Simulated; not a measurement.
# C5H14GaNO: results and run times by method

C5H14GaNO (SMILES C[CH2][Ga]([O]C)[N](C)C) has 22 atoms, and is taken here as neutral and with spin multiplicity 1. A run at the CCSD(T)/def2-TZVPP level (461 basis functions) needed 82 s, on one NVIDIA H100 GPU and 2 threads of an AMD EPYC 7R13 (Zen 3). Every run below took under five minutes.

Neighbour distances include: Ga–O 1.79 Å, Ga–N 1.83 Å, Ga–C 1.96 Å, C–O 1.40 Å. Single points, computed with an electronic-structure code. Each one ran with one NVIDIA H100 GPU and 2 threads of an AMD EPYC 7R13 (Zen 3).

| Method | Basis | Energy (hartree) | Correlation energy (hartree) | HOMO–LUMO gap (eV) | Dipole (D) | Wall time | Notes |
| --- | --- | --- | --- | --- | --- | --- | --- |
| LDA | def2-TZVPP (461 functions) | −2248.03932 | – | 4.18 | – | 4.0 s |  |
| revPBE-D4 | def2-TZVPP (461 functions) | −2253.74555 | – | 4.35 | – | 4.7 s |  |
| B97M-V | def2-TZVPP (461 functions) | −2253.54336 | – | 4.69 | – | 6.5 s |  |
| r²SCAN-D4 | def2-TZVPP (461 functions) | −2253.74258 | – | 4.80 | 1.30 | 4.2 s | also forces |
| BHLYP-D4 | def2-TZVPP (461 functions) | −2253.73782 | – | 8.30 | – | 5.0 s |  |
| HSE06-D4 | def2-TZVPP (461 functions) | −2253.29142 | – | 5.58 | – | 5.5 s |  |
| PBE0-D4 | def2-TZVPP (461 functions) | −2253.31188 | – | 6.35 | – | 4.2 s |  |
| PBE-QIDH | def2-TZVPP (461 functions) | −2252.92057 | – | – | – | 7.0 s | 16 frozen orbitals |
| MP2 | def2-QZVPP (908 functions) | −2252.15558 | −1.90071 | – | – | 21 s | 16 frozen orbitals |
| RPA@PBE | def2-TZVPP (461 functions) | −2252.63612 | −2.54243 | – | – | 8.0 s | 16 frozen orbitals |
| CCSD(T) | def2-TZVPP (461 functions) | −2251.88722 | −1.68849 | – | – | 82 s | 16 frozen orbitals |

No ratio to LDA/def2-TZVPP is drawn for the higher levels, because of different settings or a GPU on a shared host.

The CCSD(T)/def2-TZVPP run was launched with `dft run in.yaml --threads 2 --pin off --events-out ev --progress --plain --max-ram 22528MiB --backend cuda --devices 0, --max-vram 18GiB`.

Each time is the wall time of a single run on a host shared with other jobs, which makes it rough. Other jobs may have used the GPU too. The program was a development build of December 2026, and later builds may differ in speed. Unless noted, its times include a search for a lower state from other starts. Results belong to these settings; their convergence is not shown here.
